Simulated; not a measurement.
# C2H7O2Ta: results and run times by method

C2H7O2Ta has 12 atoms, and is taken here with a charge of −1 and with spin multiplicity 2. A run at the PBE0/def2-TZVPD level (260 basis functions) took 17 s, on 2 threads of an Arm Neoverse V1. Every run below took under a minute.

Neighbour distances: Ta–O 1.72 to 1.90 Å, Ta–C 2.16 Å, O–H 0.96 Å, C–H 1.10 to 1.11 Å. Single point, computed with an electronic-structure code. Settings: def2-TZVPD (260 functions); unrestricted; no search from other starts; core potential. PBE0 took 17 s on 2 threads of an Arm Neoverse V1. Result: energy −287.83445 hartree.

Another geometry was used too. Neighbour distances: Ta–O 1.74 to 1.87 Å, Ta–C 2.07 to 2.16 Å, O–H 1.04 Å, C–H 1.11 to 1.17 Å. The geometry need not be a minimum. Single point, run with an electronic-structure code. Settings: def2-TZVP (206 functions); unrestricted; core potential. BLYP-D4 took 2.5 s on 4 threads of an AMD EPYC 9R45 (Zen 5). Result: energy −288.03725 hartree.

The PBE0/def2-TZVPD run was launched with `dft run input.yaml --threads 2 --pin off --max-ram 5220MiB --events-out events.jsonl --progress --plain --runs-dir runs`.

Times are wall-clock times, each measured once on a host shared with other jobs, which makes it rough. The program was a development build of December 2026, and later builds may differ in speed. Unless noted, its times include a search for a lower state from other starts. Results belong to these settings; their convergence is not shown here.
